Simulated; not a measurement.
# C2HMgN at 2 levels of theory: results, times and hardware

C2HMgN has 5 atoms, and is taken here as neutral and with spin multiplicity 1. A run at the r²SCAN-D4/def2-SVP level (65 basis functions) finished in 1.3 s, on 1 thread of an Arm Neoverse V2. Every run below took under ten seconds.

Neighbour distances: Mg–C 2.11 to 2.12 Å, C–N 1.32 Å, C–C 1.47 Å, Mg–H 1.56 Å. Single points, computed with an electronic-structure code. Each one ran with 1 thread of an Arm Neoverse V2.
- r²SCAN-D4 (def2-SVP, 65 functions; no search from other starts): 1.3 s; energy −331.19424 hartree
- HF (STO-3G, 25 functions): 0.10 s; energy −326.07331 hartree

No cost ratio is given, since the runs differ in settings.

The r²SCAN-D4/def2-SVP run was launched with `dft run input.yaml --threads 1 --pin off --max-ram 2610MiB --events-out events.jsonl --progress --plain --runs-dir runs`.

Times are wall-clock times, each measured once on a shared host, where other jobs can slow it. The program was a development build of December 2026, and later builds may differ in speed. Unless noted, its times include a search for a lower state from other starts. Results belong to these settings; their convergence is not shown here.
